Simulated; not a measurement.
# Timings for AlSnGeH2O: r²SCAN and PBE0

AlSnGeH2O has 6 atoms, and is taken here with a charge of +1 and with spin multiplicity 3, which need not be its ground state. A run at the PBE0/def2-TZVPD level (211 basis functions) finished in 35 s, on 1 thread of an Intel Xeon Platinum 8375C (Ice Lake). Every run below took under a minute.

Neighbour distances include: Sn–Ge 2.65 Å, Al–Ge 2.44 Å, Al–O 1.64 Å, Ge–H 1.72 Å. Single point, run with an electronic-structure code. Settings: def2-TZVPD (211 functions); unrestricted; core potential. PBE0 took 35 s on 1 thread of an Intel Xeon Platinum 8375C (Ice Lake). Result: energy −2609.53244 hartree.

Another geometry was used too. Neighbour distances include: Sn–Ge 2.69 Å, Al–Ge 2.46 Å, Al–O 1.62 Å, Ge–H 1.66 Å. Single point, run with an electronic-structure code. Settings: def2-SVP (100 functions); unrestricted; no search from other starts; core potential. r²SCAN-D4 took 6.9 s on 1 thread of an Intel Xeon Platinum 8375C (Ice Lake). Result: energy −2609.54152 hartree.

The PBE0/def2-TZVPD run was launched with `dft run input.yaml --threads 1 --pin off --max-ram 2610MiB --events-out events.jsonl --progress --plain --runs-dir runs`.

Each time is the wall time of a single run on a host shared with other jobs, which makes it rough. The times of the program are those of a development build of December 2026. Unless noted, its times include a search for a lower state from other starts. The results hold for the settings shown, and need not be converged.
